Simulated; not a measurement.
# Timings for VSi32C32: PBEsol and HSE06

The system is a supercell of composition VSi32C32 with a charge of +2 per cell. A run at the HSE06 level (65 atoms, 1×1×1 shifted k mesh) needed 21 s, on one NVIDIA GB200 GPU and 8 threads of an Arm Neoverse V2.

Cell: 65 atoms, edges of 8.714 Å, angles of 90°, 10.18 Å³ per atom. Single point with forces, populations and analysis of states, computed with an electronic-structure code. Settings: plane waves to 420 eV with PAW; a 1×1×1 shifted k mesh; spin-polarised; symmetry off; total moment held. HSE06 took 21 s on one NVIDIA GB200 GPU and 8 threads of an Arm Neoverse V2. Result: largest force 0.609 eV/Å.

At one k point in this cell, the results of HSE06 may be off. The forces show that the atoms are well away from equilibrium.

Starting cell: 65 atoms, edges of 8.714 Å, angles of 90°, 10.18 Å³ per atom. Its atoms' positions may differ from those above. Relaxation of the atoms, run with an electronic-structure code. Further output: populations. Settings: plane waves to 420 eV with PAW; a 1×1×1 shifted k mesh; spin-polarised; symmetry off. PBEsol took 66 s on 7 threads of an Arm Neoverse V2. Result: gap 0.28 eV, net moment 3.00 μB.

The HSE06 run was launched with `dft run in.yaml --threads 8 --pin off --max-ram 118750MiB --runs-dir r --events-out ev --progress --plain --backend cuda --devices 0, --max-vram 170GiB`.

Each time is the wall time of a single run on a host shared with other jobs, which makes it rough. Other jobs may have used the GPU too. The program was a development build of December 2026, and later builds may differ in speed. With spin, its times can include a search for a lower state. Gaps lie between the cell's highest filled and lowest empty level on the k mesh. The 1×1×1 mesh is coarse, and a denser one would cost more. The results hold for the settings shown, and need not be converged.
